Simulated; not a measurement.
# C5H7FO: results and run times by method

C5H7FO (SMILES O=CC1CC(F)C1) has 14 atoms, and is taken here as neutral and with spin multiplicity 1. A run at the CCSD(T)/def2-SVP level (133 basis functions) needed 13 s, on 2 threads of an Intel Xeon 6975P-C (Granite Rapids). Every run below took under a minute.

Neighbour distances: C–F 1.37 Å, C–O 1.21 Å, C–C 1.51 to 1.57 Å, C–H 1.10 to 1.12 Å. Single points, computed with an electronic-structure code. Hardware for each run: 2 threads of an Intel Xeon 6975P-C (Granite Rapids).

| Method | Basis | Energy (hartree) | Correlation energy (hartree) | Wall time | Notes |
| --- | --- | --- | --- | --- | --- |
| MP2 | def2-TZVPP (315 functions) | −369.12309 | −1.29921 | 7.5 s | 7 frozen orbitals |
| CCSD(T) | def2-SVP (133 functions) | −368.52209 | −1.12712 | 13 s | 7 frozen orbitals |

No cost ratio is given, since the runs differ in settings.

Another geometry was used too. Neighbour distances: C–F 1.37 Å, C–O 1.20 Å, C–C 1.50 to 1.55 Å, C–H 1.09 to 1.11 Å. Single point, run with an electronic-structure code. Settings: def2-SVP (133 functions); no search from other starts. r²SCAN-D4 took 1.3 s on 2 threads of an Intel Xeon 6975P-C (Granite Rapids). Result: energy −369.29268 hartree, HOMO–LUMO gap 4.42 eV.

The CCSD(T)/def2-SVP run was launched with `dft run input.yaml --threads 2 --pin off --max-ram 5220MiB --events-out events.jsonl --progress --plain --runs-dir runs`.

Each time is the wall time of a single run on a host shared with other jobs, which makes it rough. The times of the program are those of a development build of December 2026. Unless noted, its times include a search for a lower state from other starts. The results hold for the settings shown, and need not be converged.
